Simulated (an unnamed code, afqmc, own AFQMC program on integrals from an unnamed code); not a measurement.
# What PBE and CCSDT(Q) cost for MgGeH2

MgGeH2 has 4 atoms, and is taken here as neutral and with spin multiplicity 3, which need not be its ground state. A run at the CCSDT(Q)/cc-pVTZ level (105 basis functions) took 9.0 s in the unnamed code, on one NVIDIA H100 GPU and 2 threads of an AMD EPYC 7R13 (Zen 3).

Neighbour distances: Mg–Ge 2.53 Å, Ge–H 1.56 Å, Mg–H 1.70 Å. Single points, computed with the unnamed code. Settings: cc-pVTZ (105 functions); unrestricted.

| Method | Energy (hartree) | Correlation energy (hartree) | Dipole (D) | Wall time | Hardware | Notes |
| --- | --- | --- | --- | --- | --- | --- |
| PBE | −2277.81388 | – | – | 1.2 s | 1 × NVIDIA H100 + 2 threads, AMD EPYC 7R13 (Zen 3) |  |
| r²SCAN | −2278.22352 | – | 0.42 | 1.9 s | 1 × NVIDIA H100 + 2 threads, AMD EPYC 7R13 (Zen 3) | also forces |
| HF | −2276.14517 | – | – | 2.8 s | 1 thread, AMD EPYC 7R13 (Zen 3) |  |
| B3LYP | −2278.33014 | – | – | 1.8 s | 1 × NVIDIA H100 + 2 threads, AMD EPYC 7R13 (Zen 3) |  |
| PBE0 | −2277.88961 | – | 0.43 | 1.6 s | 1 × NVIDIA H100 + 2 threads, AMD EPYC 7R13 (Zen 3) | also forces |
| r²SCAN0 | −2278.20092 | – | – | 2.5 s | 1 × NVIDIA H100 + 2 threads, AMD EPYC 7R13 (Zen 3) |  |
| B2PLYP | −2277.72774 | – | – | 2.0 s | 1 × NVIDIA H100 + 2 threads, AMD EPYC 7R13 (Zen 3) | 19 frozen orbitals |
| RPA@PBE | −2276.39053 | −0.27770 | – | 2.3 s | 1 × NVIDIA H100 + 2 threads, AMD EPYC 7R13 (Zen 3) | 19 frozen orbitals |
| CCSD(T) | −2276.29738 | −0.15217 | – | 3.4 s | 1 × NVIDIA H100 + 2 threads, AMD EPYC 7R13 (Zen 3) | 19 frozen orbitals; also forces |
| CCSDT(Q) | −2276.29853 | −0.15331 | – | 9.0 s | 1 × NVIDIA H100 + 2 threads, AMD EPYC 7R13 (Zen 3) | 19 frozen orbitals |

No ratio to PBE is drawn for the higher levels, because of different settings or searches for a lower state. CCSDT(Q) lies 1.15 millihartree below CCSD(T).

The geometry is the same as above. Single point, computed with afqmc (an in-house AFQMC program). Settings: cc-pVDZ (55 functions); unrestricted; 8 correlated electrons; integrals made beforehand. AFQMC/HF (phaseless, with the HF trial state; statistical error 1.15 millihartree) result: energy −2276.19395 hartree.

The CCSDT(Q)/cc-pVTZ run was launched with `dft run in.yaml --threads 2 --pin off --events-out ev --progress --plain --max-ram 16896MiB --backend cuda --devices 0, --max-vram 18GiB`.

Each time is the wall time of a single run on a shared host, where other jobs can slow it. Other jobs may have used the GPU too. The times of the unnamed code are those of a development build of December 2026. Unless noted, its times include a search for a lower state from other starts. The results hold for the settings shown, and need not be converged.
